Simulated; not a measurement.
The cost of calculations on C4H11FOSi

C4H11FOSi (SMILES CO[SiH](F)C(C)C) has 18 atoms, and is taken here as neutral and with spin multiplicity 1. A run at the CCSD(T)/def2-SVP level (157 basis functions) finished in 52 s, on 4 threads of an Arm Neoverse V1. Every run below took under a minute.

Neighbour distances include: Si–F 1.63 Å, Si–O 1.65 Å, Si–C 1.86 Å, C–O 1.41 Å. Single points, computed with an electronic-structure code. Hardware for each run: 4 threads of an Arm Neoverse V1.

Method   Basis                       Energy (hartree)  Correlation energy (hartree)  Wall time  Notes
MP2      def2-TZVPP (382 functions)  −622.69129        −1.31170                      12 s       11 frozen orbitals
CCSD(T)  def2-SVP (157 functions)    −622.01914        −1.14368                      52 s       11 frozen orbitals

No cost ratio is given, since the runs differ in settings.

Another geometry was used too. Neighbour distances include: Si–F 1.62 Å, Si–O 1.61 Å, Si–C 1.89 Å, C–O 1.40 Å. Single point, run with an electronic-structure code. Settings: def2-SVP (157 functions); no search from other starts. r²SCAN-D4 took 2.0 s on 4 threads of an Arm Neoverse V1. Result: energy −623.15580 hartree.

The CCSD(T)/def2-SVP run was launched with:
    dft run input.yaml --threads 4 --pin off --max-ram 7830MiB --events-out events.jsonl --progress --plain --runs-dir runs

Times are wall-clock times, each measured once on a host shared with other jobs, which makes it rough. The times of the program are those of a development build of December 2026. Unless noted, its times include a search for a lower state from other starts. The results hold for the settings shown, and need not be converged.
